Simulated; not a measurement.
# The cost of calculations on Si2NH3F2

Si2NH3F2 (SMILES F[SiH3].N#[Si]F) has 8 atoms, and is taken here as neutral and with spin multiplicity 1. A run at the r²SCAN-D4/def2-SVP level (93 basis functions) finished in 2.0 s, on 1 thread of an Intel Xeon Platinum 8375C (Ice Lake). Every run below took under ten seconds.

Neighbour distances: Si–F 1.57 to 1.62 Å, Si–N 1.55 Å, Si–H 1.45 to 1.46 Å. No bond of normal length joins SiH3F and SiNF, which come within 3.06 Å. Single points, computed with an electronic-structure code. Each run used 1 thread of an Intel Xeon Platinum 8375C (Ice Lake).
- r²SCAN-D4 (def2-SVP, 93 functions; no search from other starts): 2.0 s; energy −834.62381 hartree, HOMO–LUMO gap 2.83 eV
- HF (STO-3G, 36 functions): 0.26 s; energy −822.57692 hartree

No ratio is drawn from the two times, since the runs differ in settings.

The r²SCAN-D4/def2-SVP run was launched with `dft run input.yaml --threads 1 --pin off --max-ram 2610MiB --events-out events.jsonl --progress --plain --runs-dir runs`.

Each time is the wall time of a single run on a shared host, where other jobs can slow it. The program was a development build of December 2026, and later builds may differ in speed. Unless noted, its times include a search for a lower state from other starts. The results hold for the settings shown, and need not be converged.
